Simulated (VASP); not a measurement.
# What PBE and r²SCAN cost for ZrGa26As27

The system is a supercell of composition ZrGa26As27 with a charge of +1 per cell. A run at the r²SCAN level (54 atoms, 2×2×2 k mesh) took 3.5 h in VASP, with 1 MPI rank on an Intel Xeon.

Cell: 54 atoms, edges of 11.993 Å, angles of 60°, 22.59 Å³ per atom. Single points with forces and stress, run with VASP 6.6.1. Settings: a 2×2×2 k mesh; no spin polarisation.

| Method | Basis | Largest force (eV/Å) | Wall time | Hardware | Notes |
| --- | --- | --- | --- | --- | --- |
| PBE | PAW (As, Ga_d, Zr_sv), 520 eV | 0.013 | 3.6 min | 1 × NVIDIA H100 + 1 MPI rank, Intel Xeon Platinum 8481C (Sapphire Rapids) | also fields on a grid |
| r²SCAN | PAW (As, Ga_d, Zr_sv), 440 eV | 0.100 | 3.5 h | 1 MPI rank, Intel Xeon | also field gradients |

No ratio is drawn from the two times, since the runs differ in hardware and settings. The time of r²SCAN includes a first step with PBE, which took 60 min.

Each step of the r²SCAN run was launched with `mpirun -np 1 vasp_std > vasp.out`.

Times are wall-clock times, each measured once on a host shared with other jobs, which makes it rough. The results hold for the settings shown, and need not be converged.
